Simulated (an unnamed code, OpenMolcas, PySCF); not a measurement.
# The cost of calculations on SiNH3

SiNH3 (SMILES [N][SiH3]) has 5 atoms, and is taken here as neutral and with spin multiplicity 1.

Neighbour distances: Si–N 1.66 Å, Si–H 1.48 Å. Single points, run with OpenMolcas 26.06. Settings: STO-3G (17 functions). Each run used 1 thread of an Arm Neoverse V1.

| Method | Energy (hartree) | Correlation energy (hartree) | HOMO–LUMO gap (eV) | Dipole (D) | Wall time | Notes |
| --- | --- | --- | --- | --- | --- | --- |
| PBE | −341.51020 | – | 1.38 | 1.68 | 9.0 s |  |
| SVWN5 | −340.05980 | – | 1.68 | 1.82 | 6.9 s |  |
| r²SCAN | −341.69654 | – | 0.48 | 1.81 | 14 s |  |
| HF | −340.91470 | – | 13.63 | 1.26 | 1.9 s |  |
| B3LYP | −341.75651 | – | 1.67 | 1.41 | 71 s |  |
| M06-2X | −341.75538 | – | 5.57 | 1.31 | 15 s |  |
| B2PLYP | −341.52365 | – | – | – | 10 s | 6 frozen orbitals |
| MP2 | −340.97761 | −0.06291 | – | – | 2.0 s | 6 frozen orbitals |
| CISD | −341.00953 | −0.09484 | – | – | 2.1 s | 6 frozen orbitals |
| CCSD(T) | −341.02583 | −0.11113 | – | – | 2.8 s | 6 frozen orbitals |

At the same numerical settings on the same kind of machine, r²SCAN took about 1.6 times as long as PBE, B3LYP about 7.9 times and B2PLYP about 1.1 times. No ratio to PBE is drawn for MP2, CISD or CCSD(T), because of a very short run. MP2 gives 57 % of the correlation energy of CCSD(T).

The geometry is the same as above. Single points, run with the unnamed code. Settings: STO-3G (17 functions). Hardware for each run: 1 thread of an Arm Neoverse V1.

| Method | Energy (hartree) | Notes |
| --- | --- | --- |
| PBE | −341.51029 |  |
| r²SCAN | −341.69654 |  |
| HF | −340.91470 |  |
| B3LYP | −341.75651 |  |
| B2PLYP | −341.52365 | 6 frozen orbitals |
| full CI | −341.02858 | 6 frozen orbitals |

No ratio to PBE is drawn for the higher levels, because of searches for a lower state.

The geometry is the same as above. Single points, run with PySCF 2.14.0. Settings: STO-6G (17 functions). Hardware for each run: 1 thread of an Intel Xeon Platinum 8559C (Emerald Rapids).

| Method | Energy (hartree) | Correlation energy (hartree) | HOMO–LUMO gap (eV) | Dipole (D) | Notes |
| --- | --- | --- | --- | --- | --- |
| B3LYP | −344.60549 | – | 1.67 | 1.44 |  |
| B2PLYP | −344.36447 | – | – | – | 6 frozen orbitals |
| MP2 | −343.80363 | −0.06284 | – | – | 6 frozen orbitals |
| CISD | −343.83555 | −0.09477 | – | – | 6 frozen orbitals |
| CCSD(T) | −343.85188 | −0.11109 | – | – | 6 frozen orbitals |

No ratio to B3LYP is drawn for the higher levels, because of a very short run. MP2 gives 57 % of the correlation energy of CCSD(T).

The full CI/STO-3G run was launched with `dft run run.yaml --threads 1 --pin off --max-ram 2610MiB --events-out events.jsonl --progress --plain --runs-dir runs`.

Each time is the wall time of a single run on a shared host, where other jobs can slow it. The unnamed code was a development build of December 2026. Results belong to these settings; their convergence is not shown here.
